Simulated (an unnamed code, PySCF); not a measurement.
# C2H9BN2: results and run times by method

C2H9BN2 (SMILES CCNBN) has 14 atoms, and is taken here as neutral and with spin multiplicity 1. A run at the CCSD(T)/def2-TZVPP level (281 basis functions) needed 3.3 min in the unnamed code, on 4 threads of an Arm Neoverse V2.

Neighbour distances include: C–N 1.44 Å, C–C 1.52 Å, B–N 1.41 Å, N–H 1.00 to 1.01 Å. Single points, computed with the unnamed code. Each one ran with 4 threads of an Arm Neoverse V2.

| Method | Basis | Energy (hartree) | Correlation energy (hartree) | HOMO–LUMO gap (eV) | Dipole (D) | Wall time | Notes |
| --- | --- | --- | --- | --- | --- | --- | --- |
| PBE-D4 | def2-TZVPP (281 functions) | −215.86260 | – | 5.45 | 1.40 | 2.1 s | also forces |
| r²SCAN-D4 | def2-TZVPP (281 functions) | −216.01954 | – | 6.52 | 1.38 | 4.0 s | also forces |
| PBE0-D4 | def2-TZVPP (281 functions) | −215.89286 | – | 7.57 | – | 2.3 s |  |
| ωB97M-V | def2-TZVPP (281 functions) | −216.04182 | – | 11.16 | 1.35 | 9.5 s | also forces |
| ωB97X-V | def2-TZVPP (281 functions) | −216.08662 | – | 11.75 | – | 6.5 s |  |
| B2PLYP | def2-TZVPP (281 functions) | −215.95852 | – | – | – | 4.8 s | 5 frozen orbitals |
| MP2 | def2-QZVPP (555 functions) | −215.67807 | −0.93957 | – | – | 27 s | 5 frozen orbitals |
| CCSD(T) | def2-TZVPP (281 functions) | −215.69008 | −0.96233 | – | – | 3.3 min | 5 frozen orbitals |

At the same numerical settings on the same kind of machine, r²SCAN-D4/def2-TZVPP took about 1.9 times as long as PBE-D4/def2-TZVPP, and ωB97M-V/def2-TZVPP about 4.5 times. No ratio to PBE-D4/def2-TZVPP is drawn for the other higher levels, since the runs differ in settings.

Another geometry was used too. Neighbour distances include: C–N 1.44 Å, C–C 1.53 Å, B–N 1.40 Å, N–H 1.00 to 1.01 Å. NMR calculations, computed with PySCF 2.14.0 (with in-house routines). Settings: density fitting. Each one ran with 1 thread of an Arm Neoverse V1.

| Method | Basis | Mean C shielding (ppm) | Mean H shielding (ppm) | HOMO–LUMO gap (eV) | Notes |
| --- | --- | --- | --- | --- | --- |
| KT3 | 6-311+G(2d,p) (189 functions) | 155.9 | 29.93 | 4.59 |  |
| PBE0 | pcSseg-1 (130 functions) | 152.5 | 29.50 | 7.94 | also field gradients |

The CCSD(T)/def2-TZVPP run was launched with `dft run in.yaml --threads 4 --pin off --events-out ev --progress --plain --max-ram 10444MiB`.

Times are wall-clock times, each measured once on a shared host, where other jobs can slow it. The times of the unnamed code are those of a development build of December 2026. Unless noted, its times include a search for a lower state from other starts. The results hold for the settings shown, and need not be converged.
